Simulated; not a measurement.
# Timings for C6H8OS: HF and r²SCAN

C6H8OS (SMILES CC(=S)C1=CCCO1) has 16 atoms, and is taken here as neutral and with spin multiplicity 1. A run at the r²SCAN-D4/def2-SVP level (156 basis functions) needed 2.3 s, on 4 threads of an Arm Neoverse V1. Every run below took under ten seconds.

Neighbour distances: C–S 1.64 Å, C–O 1.37 to 1.43 Å, C–C 1.35 to 1.54 Å, C–H 1.07 to 1.09 Å. Single points, computed with an electronic-structure code. Each one ran with 4 threads of an Arm Neoverse V1.
- r²SCAN-D4 (def2-SVP, 156 functions; no search from other starts): 2.3 s; energy −706.27551 hartree
- HF (STO-3G, 52 functions): 0.24 s; energy −696.06163 hartree

No cost ratio is given, since the runs differ in settings.

The r²SCAN-D4/def2-SVP run was launched with `dft run input.yaml --threads 4 --pin off --max-ram 7830MiB --events-out events.jsonl --progress --plain --runs-dir runs`.

Times are wall-clock times, each measured once on a shared host, where other jobs can slow it. The times of the program are those of a development build of December 2026. Unless noted, its times include a search for a lower state from other starts. The results hold for the settings shown, and need not be converged.
